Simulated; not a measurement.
The cost of calculations on C4H8BNO

C4H8BNO (SMILES NB1CC=COC1) has 15 atoms, and is taken here as neutral and with spin multiplicity 1. A run at the r²SCAN-D4/def2-SVP level (138 basis functions) finished in 1.5 s, on 4 threads of an Arm Neoverse V2. Every run below took under ten seconds.

Neighbour distances include: C–O 1.35 to 1.43 Å, C–C 1.33 to 1.50 Å, B–N 1.38 Å, B–C 1.58 to 1.59 Å. Single points, computed with an electronic-structure code. Each run used 4 threads of an Arm Neoverse V2.

Method     Basis                     Energy (hartree)  Wall time  Notes
r²SCAN-D4  def2-SVP (138 functions)  −311.68107        1.5 s      no search from other starts
HF         STO-3G (43 functions)     −306.27763        0.14 s

No cost ratio is given, since the runs differ in settings.

The r²SCAN-D4/def2-SVP run was launched with:
    dft run input.yaml --threads 4 --pin off --max-ram 7830MiB --events-out events.jsonl --progress --plain --runs-dir runs

Each time is the wall time of a single run on a host shared with other jobs, which makes it rough. The program was a development build of December 2026, and later builds may differ in speed. Unless noted, its times include a search for a lower state from other starts. The results hold for the settings shown, and need not be converged.
